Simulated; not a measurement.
# The cost of calculations on CH3BGeO2

CH3BGeO2 (SMILES O=C[B]1[O][GeH2]1) has 8 atoms, and is taken here as neutral and with spin multiplicity 1. A geometry optimisation at the PBE0-D4/def2-SVP level (103 basis functions) finished in 69 s, on 1 thread of an Arm Neoverse V1.

Neighbour distances at the start include: Ge–O 2.12 Å, B–Ge 2.04 Å, C–O 1.22 Å, B–O 1.30 Å. Geometry optimisations, run with an electronic-structure code. Settings: def2-SVP (103 functions). Each one ran with 1 thread of an Arm Neoverse V1.
- PBE-D4: 24 s; energy −2291.22665 hartree, dipole 1.03 D
- PBE0-D4: 69 s; energy −2291.27480 hartree, dipole 1.46 D

No cost ratio is given, because of possibly different numbers of steps.

The PBE0-D4 run was launched with `dft run input.yaml --threads 1 --pin off --max-ram 2560MiB --backend cpu --events-out ev --progress --plain --runs-dir out`.

Times are wall-clock times, each measured once on a host shared with other jobs, which makes it rough. The times of the program are those of a development build of December 2026. Unless noted, its times include a search for a lower state from other starts. The results hold for the settings shown, and need not be converged.
